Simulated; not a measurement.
# Timings for Si7: PBE, CCSD(T) and more

Si7 has 7 atoms, and is taken here with a charge of −1 and with spin multiplicity 4, which need not be its ground state. A run at the CCSD(T)/def2-SVPD level (168 basis functions) finished in 81 s, on 4 threads of an Arm Neoverse V2, building on an earlier run. Every run below took under five minutes.

Neighbour distances: Si–Si 2.29 to 2.69 Å. Single points, computed with an electronic-structure code. Settings: unrestricted; no search from other starts. Each run used 4 threads of an Arm Neoverse V2.

| Method | Basis | Energy (hartree) | Correlation energy (hartree) | Wall time | Notes |
| --- | --- | --- | --- | --- | --- |
| PBE-D4 | def2-TZVPD (301 functions) | −2025.50529 | – | 11 s | started from an earlier run |
| B97M-V | def2-TZVPD (301 functions) | −2025.97333 | – | 42 s | started from an earlier run |
| r²SCAN-D4 | def2-TZVPD (301 functions) | −2026.30553 | – | 30 s | started from an earlier run |
| HF | STO-3G (63 functions) | −1998.75192 | – | 1.1 s |  |
| PBE0-D4 | def2-TZVPD (301 functions) | −2025.65400 | – | 20 s | started from an earlier run |
| MP2 | def2-TZVPD (301 functions) | −2023.20443 | −0.76095 | 21 s | 35 frozen orbitals; started from an earlier run |
| CCSD(T) | def2-SVPD (168 functions) | −2022.51521 | −0.75789 | 81 s | 35 frozen orbitals; started from an earlier run |

No ratio to PBE-D4/def2-TZVPD is drawn for the higher levels, because of different settings or a start from an earlier run. The highest filled level lies above zero in at least one run, where the extra charge is then held only by the finite basis. ⟨S²⟩ of the unrestricted determinant reaches 4.56, against 3.75 for a pure spin state. The T1 diagnostic reaches 0.059, so coupled cluster is less dependable here than usual.

The CCSD(T)/def2-SVPD run was launched with `dft run in.yaml --threads 4 --pin off --events-out ev --progress --plain --max-ram 4787MiB`.

Each time is the wall time of a single run on a host shared with other jobs, which makes it rough. The times of the program are those of a development build of December 2026. Results belong to these settings; their convergence is not shown here.
